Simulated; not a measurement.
# HfB31N32 at 3 levels of theory: results, times and hardware

The system is a supercell of composition HfB31N32 with a charge of −1 per cell. A run at the HSE06 level (64 atoms, 1×1×1 shifted k mesh) took 33 s, on one NVIDIA H100 GPU and 2 threads of an AMD EPYC 7R13 (Zen 3). Every run below took under a minute.

Cell: 64 atoms, edges of 7.212 Å, angles of 90°, 5.86 Å³ per atom. Single points with forces, populations and analysis of states, run with an electronic-structure code. Settings: a 1×1×1 shifted k mesh; no spin polarisation; symmetry off. Each run used one NVIDIA H100 GPU and 2 threads of an AMD EPYC 7R13 (Zen 3).

| Method | Basis | Gap (eV) | Largest force (eV/Å) | Wall time | Notes |
| --- | --- | --- | --- | --- | --- |
| PBE | PAW, 420 eV | 0.58 | 0.178 | 6.5 s |  |
| r²SCAN | PAW, 500 eV | 0.73 | 0.445 | 7.1 s |  |
| HSE06 | PAW, 420 eV | 1.29 | 0.575 | 33 s | also fields on a grid |

No ratio to PBE is drawn for r²SCAN or HSE06, since the runs differ in settings. The gap is 0.71 eV wider with HSE06 than with PBE.

The HSE06 run was launched with `dft run in.yaml --threads 2 --pin off --max-ram 30400MiB --runs-dir r --events-out ev --progress --plain --backend cuda --devices 0, --max-vram 18GiB`.

Each time is the wall time of a single run on a host shared with other jobs, which makes it rough. Other jobs may have used the GPU too. The program was a development build of December 2026, and later builds may differ in speed. Gaps lie between the cell's highest filled and lowest empty level on the k mesh. The 1×1×1 mesh is coarse, and a denser one would cost more. The results hold for the settings shown, and need not be converged.
